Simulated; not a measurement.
# The cost of calculations on LiBH2

LiBH2 has 4 atoms, and is taken here as neutral and with spin multiplicity 1. A run at the CCSD(T)/def2-TZVPP level (78 basis functions) needed 0.80 s, on 2 threads of an Arm Neoverse V2. Every run below took under ten seconds.

Neighbour distances: Li–B 2.32 Å, B–H 1.29 Å, Li–H 1.84 Å. Single points, run with an electronic-structure code. Settings: def2-TZVPP (78 functions). Each one ran with 2 threads of an Arm Neoverse V2.
- PBE-D4: 0.75 s; energy −33.37341 hartree
- r²SCAN-D4: 1.4 s; energy −33.41645 hartree
- B3LYP-D4: 0.50 s; energy −33.46550 hartree
- PBE0-D4: 0.45 s; energy −33.38304 hartree, HOMO–LUMO gap 2.36 eV
- ωB97M-V: 1.7 s; energy −33.41511 hartree
- CCSD(T) (1 frozen orbital): 0.80 s; energy −33.35867 hartree, correlation energy −0.18759 hartree

At the same numerical settings on the same kind of machine, ωB97M-V took about 1.2 times as long as r²SCAN-D4. No ratio to r²SCAN-D4 is drawn for B3LYP-D4, PBE0-D4 or CCSD(T), because of a very short run.

The CCSD(T) run was launched with `dft run in.yaml --threads 2 --pin off --events-out ev --progress --plain --max-ram 4352MiB`.

Times are wall-clock times, each measured once on a shared host, where other jobs can slow it. The times of the program are those of a development build of December 2026. Unless noted, its times include a search for a lower state from other starts. The results hold for the settings shown, and need not be converged.
